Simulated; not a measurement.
# What PBE and CCSD(T) cost for PdF2

PdF2 has 3 atoms, and is taken here as neutral and with spin multiplicity 5, which need not be its ground state. A run at the CCSD(T)/def2-TZVPP level (118 basis functions) took 36 s, on 4 threads of an Arm Neoverse V2, building on an earlier run. Every run below took under a minute.

Neighbour distances: Pd–F 1.94 Å. Single points, run with an electronic-structure code. Settings: unrestricted; no search from other starts. Hardware for each run: 4 threads of an Arm Neoverse V2.

| Method | Basis | Energy (hartree) | Correlation energy (hartree) | Wall time | Notes |
| --- | --- | --- | --- | --- | --- |
| BLYP-D4 | def2-TZVP (102 functions) | −327.47349 | – | 3.6 s | core potential; started from an earlier run |
| PBE-D4 | def2-TZVP (102 functions) | −327.33565 | – | 3.5 s | core potential; started from an earlier run |
| r²SCAN-D4 | def2-TZVP (102 functions) | −327.45911 | – | 7.5 s | core potential; started from an earlier run |
| HF | STO-3G (37 functions) | −5085.32295 | – | 0.30 s |  |
| LC-ωPBE | def2-TZVP (102 functions) | −327.36960 | – | 3.4 s | core potential; started from an earlier run |
| ωB97M-V | def2-TZVP (102 functions) | −327.32954 | – | 14 s | core potential; started from an earlier run |
| ωB97X-V | def2-TZVP (102 functions) | −327.34716 | – | 12 s | core potential; started from an earlier run |
| B2PLYP | def2-TZVP (102 functions) | −327.21764 | – | 2.5 s | 2 frozen orbitals; core potential; started from an earlier run |
| MP2 | def2-TZVP (102 functions) | −326.75397 | −0.94129 | 2.9 s | 2 frozen orbitals; core potential; started from an earlier run |
| RPA@PBE | def2-TZVP (102 functions) | −327.15654 | −1.49015 | 2.6 s | 2 frozen orbitals; core potential; started from an earlier run |
| CCSD(T) | def2-TZVPP (118 functions) | −326.94399 | −1.12395 | 36 s | 2 frozen orbitals; core potential; started from an earlier run |

No ratio to PBE-D4/def2-TZVP is drawn for the higher levels, because of different settings or a start from an earlier run. The T1 diagnostic reaches 0.063, so coupled cluster is less dependable here than usual.

The CCSD(T)/def2-TZVPP run was launched with `dft run in.yaml --threads 4 --pin off --events-out ev --progress --plain --max-ram 3916MiB`.

Each time is the wall time of a single run on a shared host, where other jobs can slow it. The times of the program are those of a development build of December 2026. The results hold for the settings shown, and need not be converged.
